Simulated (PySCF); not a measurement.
Timings for C5H4Zn: ωB97X and HSE06

C5H4Zn has 10 atoms, and is taken here with a charge of +2 and with spin multiplicity 1. A run at the HSE06/def2-SVPD level (166 basis functions) took 18 s in PySCF, on 1 thread of an Arm Neoverse V1.

Neighbour distances: Zn–C 1.96 Å, C–C 1.25 to 1.41 Å, C–H 1.10 to 1.11 Å. Single points, run with PySCF 2.14.0 (with in-house routines). Settings: density fitting. Each run used 1 thread of an Arm Neoverse V1.

Method        Basis                      Energy (hartree)  HOMO–LUMO gap (eV)  Wall time
HSE06         def2-SVPD (166 functions)  −1970.62760       2.00                18 s
ωB97X-D3(BJ)  def2-TZVP (227 functions)  −1971.57566       6.77                15 s

No ratio is drawn from the two times, since the runs differ in settings.

Times are wall-clock times, each measured once on a host shared with other jobs, which makes it rough. Results belong to these settings; their convergence is not shown here.
